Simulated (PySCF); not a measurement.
# How long does B3LYP take for C3H8GeO2S?

C3H8GeO2S (SMILES CO[C](=O)[GeH2][S]C) has 15 atoms, and is taken here as neutral and with spin multiplicity 1. A TDDFT calculation at the B3LYP/def2-SVPD level (235 basis functions) needed 88 s in PySCF, on 1 thread of an Arm Neoverse N1. Every run below took under five minutes.

Neighbour distances include: Ge–S 2.21 Å, Ge–C 1.99 Å, C–S 1.82 Å, C–O 1.20 to 1.42 Å. TDDFT calculation with polarisability, computed with PySCF 2.14.0 (with in-house routines). Settings: def2-SVPD (235 functions); density fitting; continuum solvent, benzene. B3LYP (6 singlets) took 88 s on 1 thread of an Arm Neoverse N1. Result: lowest singlet excitation 4.47 eV, HOMO–LUMO gap 5.51 eV.

Another geometry was used too. Neighbour distances include: Ge–S 2.21 Å, Ge–C 2.00 Å, C–S 1.83 Å, C–O 1.20 to 1.43 Å. TDDFT calculation with polarisability, computed with PySCF 2.14.0 (with in-house routines). Settings: def2-SVPD (235 functions); density fitting. PBE0 (6 singlets and 2 triplets) took 46 s on 1 thread of an Arm Neoverse V2. Result: lowest singlet excitation 4.59 eV, HOMO–LUMO gap 5.93 eV.

Each time is the wall time of a single run on a host shared with other jobs, which makes it rough. The results hold for the settings shown, and need not be converged.
